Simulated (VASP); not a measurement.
# Yb3Pb at 2 levels of theory: results, times and hardware

The system is a crystal of composition Yb3Pb. A run at the r²SCAN level (4 atoms, 4×4×4 k mesh) finished in 27 min in VASP, with 1 MPI rank on an Intel Xeon.

Starting cell: 4 atoms, space group Pm-3m, edges of 4.731 Å, angles of 90°, 26.47 Å³ per atom. Relaxation of cell and atoms, run with VASP 6.6.1. Settings: plane waves to 600 eV with PAW (Pb_d, Yb); a 5×5×5 k mesh; no spin polarisation. LDA took 12 min with 1 MPI rank on an Intel Xeon. Result: relaxed volume 26.52 Å³/atom, no gap.

Another cell: 4 atoms, space group Pm-3m, edges of 4.889 Å, angles of 90°, 29.21 Å³ per atom. Single point with fields on a grid, computed with VASP 6.6.1. Settings: plane waves to 800 eV with PAW (Pb_d, Yb); a 4×4×4 k mesh; no spin polarisation. r²SCAN took 27 min with 1 MPI rank on an Intel Xeon. Result: no gap, pressure −1.2 GPa.

The time of r²SCAN includes a first step with PBE, which took 12 min.

Each step of the r²SCAN run was launched with `mpirun -np 1 vasp_std > vasp.out`.

Times are wall-clock times, each measured once on a shared host, where other jobs can slow it. The results hold for the settings shown, and need not be converged.
